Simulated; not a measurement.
# BNH4Te at 6 levels of theory: results, times and hardware

BNH4Te has 7 atoms, and is taken here as neutral and with spin multiplicity 1. A run at the CCSD(T)/def2-TZVPP level (168 basis functions) needed 61 s, on 2 threads of an Arm Neoverse V2. Every run below took under five minutes.

Neighbour distances include: N–Te 2.10 Å, B–Te 2.16 Å, Te–H 1.67 Å, N–H 1.01 to 1.02 Å. Single points, run with an electronic-structure code. Settings: def2-TZVPP (168 functions); core potential. Each run used 2 threads of an Arm Neoverse V2.
- PBE-D4: 1.8 s; energy −349.81056 hartree
- r²SCAN-D4: 3.7 s; energy −349.97525 hartree
- B3LYP-D4: 2.5 s; energy −350.02571 hartree
- PBE0-D4: 2.3 s; energy −349.82871 hartree, HOMO–LUMO gap 3.36 eV
- ωB97M-V: 8.5 s; energy −349.83996 hartree
- CCSD(T) (6 frozen orbitals): 61 s; energy −349.16247 hartree, correlation energy −0.82988 hartree

On like hardware and at like settings, r²SCAN-D4 took about 2.1 times as long as PBE-D4, ωB97M-V about 4.9 times and CCSD(T) about 35 times.

The CCSD(T) run was launched with `dft run in.yaml --threads 2 --pin off --events-out ev --progress --plain --max-ram 4352MiB`.

Times are wall-clock times, each measured once on a host shared with other jobs, which makes it rough. The times of the program are those of a development build of December 2026. Unless noted, its times include a search for a lower state from other starts. Results belong to these settings; their convergence is not shown here.
